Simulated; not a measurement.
# Timings for CH5GeNZn: HF and r²SCAN

CH5GeNZn has 9 atoms, and is taken here as neutral and with spin multiplicity 1. A run at the r²SCAN-D4/def2-SVP level (116 basis functions) took 1.6 s, on 2 threads of an Intel Xeon 6975P-C (Granite Rapids).

Neighbour distances include: Zn–Ge 2.88 Å, Ge–N 1.91 Å, Ge–C 1.97 Å, Zn–N 2.09 Å. Single points, computed with an electronic-structure code. Each one ran with 2 threads of an Intel Xeon 6975P-C (Granite Rapids).

| Method | Basis | Energy (hartree) | HOMO–LUMO gap (eV) | Wall time | Notes |
| --- | --- | --- | --- | --- | --- |
| r²SCAN-D4 | def2-SVP (116 functions) | −3951.54261 | 3.61 | 1.6 s | no search from other starts |
| HF | STO-3G (51 functions) | −3902.90109 | – | 3.0 s |  |

No ratio is drawn from the two times, since the runs differ in settings.

The r²SCAN-D4/def2-SVP run was launched with `dft run input.yaml --threads 2 --pin off --max-ram 4350MiB --events-out events.jsonl --progress --plain --runs-dir runs`.

Times are wall-clock times, each measured once on a shared host, where other jobs can slow it. The times of the program are those of a development build of December 2026. Unless noted, its times include a search for a lower state from other starts. The results hold for the settings shown, and need not be converged.
